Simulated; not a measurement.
# What PBE and r²SCAN cost for OsZn3

The system is a crystal of composition OsZn3. A relaxation of cell and atoms at the r²SCAN level (4 atoms, 6×6×6 k mesh) took 40 s, on 1 thread of a virtual AMD Turin (Zen 5).

Starting cell: 4 atoms, space group I4/mmm, edges of 4.907 Å, angles of 135.8°, 135.8° and 64.3°, 14.15 Å³ per atom. Relaxations of cell and atoms, computed with an electronic-structure code. Settings: no spin polarisation.

| Method | Basis | k mesh | Relaxed volume (Å³/atom) | Gap (eV) | Wall time | Hardware |
| --- | --- | --- | --- | --- | --- | --- |
| PBE | PAW, 420 eV | 18×18×18 | 14.06 | none | 3.6 min | 1 thread, Intel Xeon Platinum 8375C (Ice Lake) |
| r²SCAN | PAW, 500 eV | 6×6×6 | 13.61 | none | 40 s | 1 thread, virtual AMD Turin (Zen 5) |

No cost ratio is given, since the runs differ in hardware and settings.

The r²SCAN run was launched with `dft run input.yaml --threads 1 --pin off --max-ram 3072MiB --backend cpu --events-out ev --progress --plain --runs-dir out`.

Times are wall-clock times, each measured once on a host shared with other jobs, which makes it rough. The program was a development build of December 2026, and later builds may differ in speed. Results belong to these settings; their convergence is not shown here.
